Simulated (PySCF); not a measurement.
# C6H9P: results and run times by method

C6H9P (SMILES C#CP(C)C1CC1) has 16 atoms, and is taken here as neutral and with spin multiplicity 1. An NMR calculation at the PBE0/pcSseg-1 level (171 basis functions) took 22 s in PySCF, on 1 thread of an Arm Neoverse V2. Every run below took under a minute.

Neighbour distances: C–P 1.77 to 1.86 Å, C–C 1.20 to 1.50 Å, C–H 1.05 to 1.09 Å. NMR calculation with field gradients, computed with PySCF 2.14.0 (with in-house routines). Settings: pcSseg-1 (171 functions); density fitting. PBE0 took 22 s on 1 thread of an Arm Neoverse V2. Result: mean C shielding 147.2 ppm, mean H shielding 30.61 ppm, HOMO–LUMO gap 7.01 eV.

Neighbour distances: C–P 1.77 to 1.86 Å, C–C 1.20 to 1.50 Å, C–H 1.05 to 1.09 Å. NMR calculation, run with PySCF 2.14.0 (with in-house routines). Settings: pcSseg-1 (171 functions); density fitting. revPBE took 35 s on 1 thread of an Arm Neoverse V1. Result: mean C shielding 143.6 ppm, mean H shielding 30.66 ppm, HOMO–LUMO gap 5.00 eV.

Each time is the wall time of a single run on a host shared with other jobs, which makes it rough. The results hold for the settings shown, and need not be converged.
